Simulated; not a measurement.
# BHTeOCl: results and run times by method

BHTeOCl (SMILES OB(Cl)[Te-]) has 5 atoms, and is taken here with a charge of −1 and with spin multiplicity 1. A run at the CCSD(T)/def2-SVPD level (113 basis functions) finished in 26 s, on 2 threads of an Arm Neoverse N1.

Neighbour distances: B–Te 2.14 Å, B–Cl 1.84 Å, B–O 1.37 Å, O–H 0.97 Å. Single points, computed with an electronic-structure code. Settings: core potential. Each one ran with 2 threads of an Arm Neoverse N1.
- PBE0 (def2-TZVPD, 191 functions; also forces): 9.6 s; energy −828.89289 hartree, HOMO–LUMO gap 4.01 eV
- MP2 (def2-TZVPPD, 204 functions; 11 frozen orbitals): 8.1 s; energy −827.86237 hartree, correlation energy −1.00200 hartree
- CCSD(T) (def2-SVPD, 113 functions; 11 frozen orbitals): 26 s; energy −827.19098 hartree, correlation energy −0.60203 hartree

No ratio to PBE0/def2-TZVPD is drawn for MP2/def2-TZVPPD or CCSD(T)/def2-SVPD, since the runs differ in settings.

The CCSD(T)/def2-SVPD run was launched with `dft run input.yaml --threads 2 --pin off --max-ram 4350MiB --events-out events.jsonl --progress --plain --runs-dir runs`.

Each time is the wall time of a single run on a shared host, where other jobs can slow it. The times of the program are those of a development build of December 2026. Unless noted, its times include a search for a lower state from other starts. The results hold for the settings shown, and need not be converged.
